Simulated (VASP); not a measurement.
# Timings for NaMoO3: LDA, r²SCAN and more

The system is a crystal of composition NaMoO3. A relaxation of cell and atoms at the r²SCAN-D4 level (5 atoms, 5×5×5 k mesh) took 5.5 min in VASP, with 1 MPI rank on an AMD EPYC 9R14 (Zen 4).

Starting cell: 5 atoms, space group Pm-3m, edges of 3.949 Å, angles of 90°, 12.32 Å³ per atom. Relaxations of cell and atoms, computed with VASP 6.6.1. Settings: a 5×5×5 k mesh; no spin polarisation.
- LDA (plane waves to 600 eV with PAW (Mo_sv, Na_pv, O)): 66 s with 1 MPI rank on an Intel Xeon Platinum 8481C (Sapphire Rapids); relaxed volume 11.28 Å³/atom, no gap
- PBEsol (plane waves to 600 eV with PAW (Mo_sv, Na_pv, O)): 47 s with 1 MPI rank on an Intel Xeon Platinum 8481C (Sapphire Rapids); relaxed volume 11.52 Å³/atom, no gap
- r²SCAN-D4 (plane waves to 660 eV with PAW (Mo_sv, Na_pv, O)): 5.5 min with 1 MPI rank on an AMD EPYC 9R14 (Zen 4); relaxed volume 11.53 Å³/atom, no gap

No ratio to LDA is drawn for r²SCAN-D4, since the runs differ in hardware and settings. The time of r²SCAN-D4 includes a first relaxation with PBE, which took 32 s.

Each step of the r²SCAN-D4 run was launched with `mpirun -np 1 vasp_std > vasp.out`.

Times are wall-clock times, each measured once on a shared host, where other jobs can slow it. The results hold for the settings shown, and need not be converged.
